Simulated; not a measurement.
# Timings for Si72N95S: PBE, HSE06 and more

The system is a supercell of composition Si72N95S with a charge of +1 per cell. A run at the HSE06 level (168 atoms, 1×1×1 k mesh) needed 11 min, on 8 threads of an Intel Xeon Platinum 8488C (Sapphire Rapids), building on an earlier run.

Cell: 168 atoms, edges of 13.273, 13.273 and 11.705 Å, angles of 90°, 90° and 120°, 10.63 Å³ per atom. Single points with forces, run with an electronic-structure code. Settings: no spin polarisation. Hardware for each run: 8 threads of an Intel Xeon Platinum 8488C (Sapphire Rapids).

| Method | Basis | k mesh | Gap (eV) | Largest force (eV/Å) | Wall time | Notes |
| --- | --- | --- | --- | --- | --- | --- |
| PBE | PAW (an earlier set), 420 eV | 2×2×2 shifted | 4.19 | 0.032 | 1.8 min | started from an earlier run; also populations and analysis of states |
| r²SCAN | PAW (an earlier set), 500 eV | 1×1×1 | 4.59 | 0.217 | 40 s |  |
| HSE06 | PAW (an earlier set), 420 eV | 1×1×1 | 5.44 | 0.222 | 11 min | started from an earlier run; also populations and analysis of states |

No ratio to PBE is drawn for r²SCAN or HSE06, since the runs differ in settings.

The HSE06 run was launched with `dft run input.yaml --threads 8 --pin off --max-ram 19783MiB --backend cpu --events-out ev --progress --plain --runs-dir out`.

Each time is the wall time of a single run on a host shared with other jobs, which makes it rough. The program was a development build of December 2026, and later builds may differ in speed. Gaps lie between the cell's highest filled and lowest empty level on the k mesh. Results belong to these settings; their convergence is not shown here.
